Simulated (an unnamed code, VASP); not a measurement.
Timings for Si16HO32: PBE, HSE06 and more

The system is a supercell of composition Si16HO32 with a charge of −1 per cell. A run at the HSE06 level (49 atoms, 1×1×1 k mesh) finished in 6.9 s in the unnamed code, on one NVIDIA H100 GPU and 2 threads of an AMD EPYC 7R13 (Zen 3), building on an earlier run.

Cell: 49 atoms, edges of 10.098 Å, angles of 119.6°, 119.6° and 90.7°, 14.95 Å³ per atom. Single points with forces, computed with the unnamed code. Settings: a 1×1×1 k mesh; no spin polarisation. Each run used one NVIDIA H100 GPU and 2 threads of an AMD EPYC 7R13 (Zen 3).

Method  Basis                         Gap (eV)  Largest force (eV/Å)  Wall time  Notes
PBE     PAW (an earlier set), 420 eV  3.80      0.035                 2.0 s      started from an earlier run
r²SCAN  PAW (an earlier set), 500 eV  4.31      0.375                 3.0 s
HSE06   PAW (an earlier set), 420 eV  5.25      0.446                 6.9 s      started from an earlier run; also populations and analysis of states

No ratio to PBE is drawn for r²SCAN or HSE06, since the runs differ in settings. From PBE to HSE06 the gap goes from 3.80 to 5.25 eV.

The cell is the same as above. Single points with forces and stress, computed with VASP 6.6.1. Settings: a 1×1×1 k mesh; no spin polarisation.

Method  Basis                   Largest force (eV/Å)  Hardware                                 Notes
PBE     PAW (H, O, Si), 520 eV  0.098                 1 MPI rank, Intel Xeon
r²SCAN  PAW (H, O, Si), 580 eV  0.362                 1 MPI rank, Intel Xeon
HSE06   PAW (H, O, Si), 520 eV  0.445                 1 MPI rank, Intel Xeon (Emerald Rapids)  PRECFOCK = Fast; also fields on a grid

Each step of the HSE06 (VASP) run was launched with:
    mpirun -np 1 vasp_gam > vasp.out

Each time is the wall time of a single run on a shared host, where other jobs can slow it. Other jobs may have used the GPU too. The times of the unnamed code are those of a development build of December 2026. Gaps lie between the cell's highest filled and lowest empty level on the k mesh. The 1×1×1 mesh is coarse, and a denser one would cost more. Results belong to these settings; their convergence is not shown here.
